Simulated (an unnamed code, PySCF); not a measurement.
# The cost of calculations on CH5OSi

CH5OSi (SMILES C[SiH]O) has 8 atoms, and is taken here as neutral and with spin multiplicity 2. A run at the CCSD(T)/def2-TZVPP level (174 basis functions) finished in 8.5 s in the unnamed code, on one NVIDIA H100 GPU and 2 threads of an AMD EPYC 7R13 (Zen 3). Every run below took under five minutes.

Neighbour distances include: Si–O 1.66 Å, Si–C 1.86 Å, Si–H 1.50 Å, O–H 0.96 Å. Single points, run with the unnamed code. Settings: unrestricted.

| Method | Basis | Energy (hartree) | Correlation energy (hartree) | Dipole (D) | Wall time | Hardware | Notes |
| --- | --- | --- | --- | --- | --- | --- | --- |
| BLYP-D4 | def2-TZVPP (174 functions) | −405.86183 | – | – | 3.5 s | 2 threads, AMD EPYC 7R13 (Zen 3) |  |
| revPBE-D4 | def2-TZVPP (174 functions) | −405.80964 | – | – | 3.9 s | 2 threads, AMD EPYC 7R13 (Zen 3) |  |
| B97M-V | def2-TZVPP (174 functions) | −405.79337 | – | – | 12 s | 2 threads, AMD EPYC 7R13 (Zen 3) |  |
| r²SCAN-D4 | def2-TZVPP (174 functions) | −405.80659 | – | 0.43 | 7.0 s | 2 threads, AMD EPYC 7R13 (Zen 3) | also forces |
| HSE06-D4 | def2-TZVPP (174 functions) | −405.62958 | – | – | 7.5 s | 2 threads, AMD EPYC 7R13 (Zen 3) |  |
| PBE0-D4 | def2-TZVPP (174 functions) | −405.64257 | – | – | 5.5 s | 2 threads, AMD EPYC 7R13 (Zen 3) |  |
| r²SCAN0-D4 | def2-TZVPP (174 functions) | −405.78884 | – | – | 8.5 s | 2 threads, AMD EPYC 7R13 (Zen 3) |  |
| PBE-QIDH | def2-TZVPP (174 functions) | −405.53796 | – | – | 8.6 s | 2 threads, AMD EPYC 7R13 (Zen 3) | 7 frozen orbitals |
| RPA@PBE | def2-TZVPP (174 functions) | −405.50093 | −0.88827 | – | 7.5 s | 2 threads, AMD EPYC 7R13 (Zen 3) | 7 frozen orbitals |
| CCSD(T) | def2-SVP (71 functions) | −404.86128 | −0.46191 | – | 6.5 s | 2 threads, AMD EPYC 7R13 (Zen 3) | 7 frozen orbitals |
| CCSD(T) | def2-TZVPP (174 functions) | −405.22622 | −0.57511 | – | 8.5 s | 1 × NVIDIA H100 + 2 threads, AMD EPYC 7R13 (Zen 3) | 7 frozen orbitals |

No ratio to BLYP-D4/def2-TZVPP is drawn for the higher levels, because of different hardware or settings or searches for a lower state. A busy host probably lengthened the runs of HSE06-D4/def2-TZVPP, PBE-QIDH/def2-TZVPP and CCSD(T)/def2-TZVPP.

Neighbour distances include: Si–O 1.66 Å, Si–C 1.86 Å, Si–H 1.50 Å, O–H 0.96 Å. Single points, computed with PySCF 2.14.0. Settings: unrestricted. Each one ran with 1 thread of an Arm Neoverse V2.

| Method | Basis | Energy (hartree) | Correlation energy (hartree) | Dipole (D) | Notes |
| --- | --- | --- | --- | --- | --- |
| PBE | pcseg-2 (164 functions) | −405.60857 | – | 0.48 | also forces |
| r²SCAN | def2-TZVP (129 functions) | −405.80224 | – | 0.47 | also forces |
| HF | def2-SVP (71 functions) | −404.39937 | – | 0.88 | also forces |
| PBE0 | def2-SVP (71 functions) | −405.38989 | – | 0.57 | also forces |
| B2PLYP | 6-31G (41 functions) | −405.42637 | – | – | 7 frozen orbitals |
| MP2 | 6-31+G* (68 functions) | −404.94390 | −0.38294 | – | 7 frozen orbitals; also forces |
| CCSD | 6-31+G* (68 functions) | −404.97604 | −0.41508 | – | 7 frozen orbitals |

No ratio to PBE/pcseg-2 is drawn for the higher levels, since the runs differ in settings. MP2/6-31+G* gives 92 % of the correlation energy of CCSD/6-31+G*.

The CCSD(T)/def2-TZVPP run was launched with `dft run in.yaml --threads 2 --pin off --events-out ev --progress --plain --max-ram 32768MiB --backend cuda --devices 0, --max-vram 18GiB`.

Times are wall-clock times, each measured once on a host shared with other jobs, which makes it rough. Other jobs may have used the GPU too. The times of the unnamed code are those of a development build of December 2026. Unless noted, its times include a search for a lower state from other starts. The results hold for the settings shown, and need not be converged.
